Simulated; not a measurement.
# What r²SCAN and ωB97X-V cost for CH4NO

CH4NO (SMILES C#[NH+].O) has 7 atoms, and is taken here with a charge of +1 and with spin multiplicity 1. A geometry optimisation at the ωB97X-V/def2-SVPD level (95 basis functions) took 67 s, on 1 thread of an Arm Neoverse V2. Every run below took under five minutes.

Neighbour distances: C–N 1.14 Å, O–H 0.96 Å, N–H 1.01 Å, C–H 1.14 Å. No bond of normal length joins CH2N and H2O, which come within 1.54 Å. Single points, run with an electronic-structure code. Each one ran with 2 threads of an Intel Xeon at 2.5 GHz (Skylake/Cascade Lake).
- r²SCAN-D4 (def2-SVP, 62 functions; no search from other starts): 1.3 s; energy −169.93930 hartree
- HF (STO-3G, 19 functions): 0.15 s; energy −167.01934 hartree

No cost ratio is given, since the runs differ in settings.

Neighbour distances at the start: C–N 1.15 Å, O–H 0.98 Å, N–H 1.26 Å, C–H 1.09 Å. No bond of normal length joins H2O and CH2N, which come within 1.22 Å. Geometry optimisation, run with an electronic-structure code. Settings: def2-SVPD (95 functions). ωB97X-V took 67 s on 1 thread of an Arm Neoverse V2. Result: energy −170.00807 hartree.

The ωB97X-V/def2-SVPD run was launched with `dft run input.yaml --threads 1 --pin off --max-ram 2560MiB --backend cpu --events-out ev --progress --plain --runs-dir out`.

Each time is the wall time of a single run on a shared host, where other jobs can slow it. The times of the program are those of a development build of December 2026. Unless noted, its times include a search for a lower state from other starts. The results hold for the settings shown, and need not be converged.
